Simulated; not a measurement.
# How long does B3LYP take for ZrNH3Cl4?

ZrNH3Cl4 has 9 atoms, and is taken here as neutral and with spin multiplicity 1. A geometry optimisation at the B3LYP/def2-SVP level (132 basis functions) finished in 54 s, on 4 threads of an Arm Neoverse V1. Every run below took under a minute.

Neighbour distances at the start: Zr–Cl 2.33 to 2.48 Å, N–H 1.02 to 1.04 Å. No bond of normal length joins ZrCl4 and NH3, which come within 2.58 Å. Geometry optimisation, computed with an electronic-structure code. Settings: def2-SVP (132 functions); core potential. B3LYP took 54 s on 4 threads of an Arm Neoverse V1. Result: energy −1944.22308 hartree, dipole 5.84 D.

Neighbour distances at the start: Zr–Cl 2.33 to 2.48 Å, N–H 1.00 to 1.02 Å. No bond of normal length joins ZrCl4 and NH3, which come within 2.58 Å. Geometry optimisation, computed with an electronic-structure code. Settings: def2-SVP (132 functions); core potential. HF took 16 s on 4 threads of an Intel Xeon 6975P-C (Granite Rapids). Result: energy −1940.44007 hartree, dipole 1.44 D.

The B3LYP run was launched with `dft run input.yaml --threads 4 --pin off --max-ram 5120MiB --backend cpu --events-out ev --progress --plain --runs-dir out`.

Each time is the wall time of a single run on a host shared with other jobs, which makes it rough. The program was a development build of December 2026, and later builds may differ in speed. Unless noted, its times include a search for a lower state from other starts. Results belong to these settings; their convergence is not shown here.
